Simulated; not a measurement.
# Timings for TaSiH2: PBE, CCSDT(Q) and more

TaSiH2 has 4 atoms, and is taken here with a charge of +1 and with spin multiplicity 1. A run at the CCSDT(Q)/def2-SVP level (60 basis functions) took 55 s, on 1 thread of an Arm Neoverse V1.

Neighbour distances: Ta–Si 2.35 Å, Si–H 1.50 Å. Single points, run with an electronic-structure code. Settings: def2-SVP (60 functions); core potential. Each one ran with 1 thread of an Arm Neoverse V1.

| Method | Energy (hartree) | Correlation energy (hartree) | Wall time | Notes |
| --- | --- | --- | --- | --- |
| PBE | −347.03925 | – | 29 s | unrestricted |
| B97M-V | −347.07496 | – | 4.9 min | unrestricted |
| r²SCAN | −347.15923 | – | 4.0 min | unrestricted; also forces |
| HF | −346.00448 | – | 19 s | unrestricted |
| B3LYP | −347.20356 | – | 54 s | unrestricted |
| ωB97M-V | −347.03998 | – | 2.9 min | unrestricted; also forces |
| ωB97X-V | −347.06355 | – | 2.1 min | unrestricted |
| B2PLYP | −346.83739 | – | 64 s | 9 frozen orbitals; unrestricted |
| RPA@PBE | −346.31227 | −0.34515 | 75 s | 9 frozen orbitals; unrestricted |
| SC-NEVPT2(8,8) | −346.14794 | – | 22 s | frozen core |
| CCSD(T) | −346.19100 | −0.23173 | 25 s | 9 frozen orbitals; also forces |
| CCSDT(Q) | −346.19691 | −0.23763 | 55 s | 9 frozen orbitals |

With matching settings and hardware, CCSDT(Q) took about 2.5 times as long as SC-NEVPT2(8,8). No ratio to SC-NEVPT2(8,8) is drawn for CCSD(T), since the runs differ in settings. ⟨S²⟩ of the unrestricted determinant reaches 2.00, against 0.00 for a pure spin state. CCSDT(Q) lies 5.91 millihartree below CCSD(T). The T1 diagnostic reaches 0.076, so coupled cluster is less dependable here than usual.

The CCSDT(Q) run was launched with `dft run in.yaml --threads 1 --pin off --events-out ev --progress --plain --max-ram 2393MiB`.

Times are wall-clock times, each measured once on a host shared with other jobs, which makes it rough. The program was a development build of December 2026, and later builds may differ in speed. Unless noted, its times include a search for a lower state from other starts. The results hold for the settings shown, and need not be converged.
